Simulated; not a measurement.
# Ta3MoGe at 2 levels of theory: results, times and hardware

The system is a crystal of composition Ta3MoGe. A run at the r²SCAN level (10 atoms, 10×10×2 k mesh) finished in 53 s, on 1 thread of an Intel Xeon at 2.7 GHz. Every run below took under a minute.

Cell: 10 atoms, space group P4/mmm, edges of 3.372, 3.372 and 14.995 Å, angles of 90°, 17.05 Å³ per atom. Single points with forces and stress, computed with an electronic-structure code. Settings: no spin polarisation. Hardware for each run: 1 thread of an Intel Xeon at 2.7 GHz.
- PBE (plane waves to 420 eV with PAW; 6×6×2 mesh): 13 s; no gap, pressure −0.2 GPa, largest force 0.070 eV/Å
- r²SCAN (plane waves to 500 eV with PAW; 10×10×2 mesh): 53 s; no gap, pressure −3.0 GPa, largest force 0.124 eV/Å

No cost ratio is given, since the runs differ in settings.

The r²SCAN run was launched with `dft run input.yaml --threads 1 --pin off --max-ram 2560MiB --backend cpu --events-out ev --progress --plain --runs-dir out`.

Times are wall-clock times, each measured once on a shared host, where other jobs can slow it. The program was a development build of December 2026, and later builds may differ in speed. The results hold for the settings shown, and need not be converged.
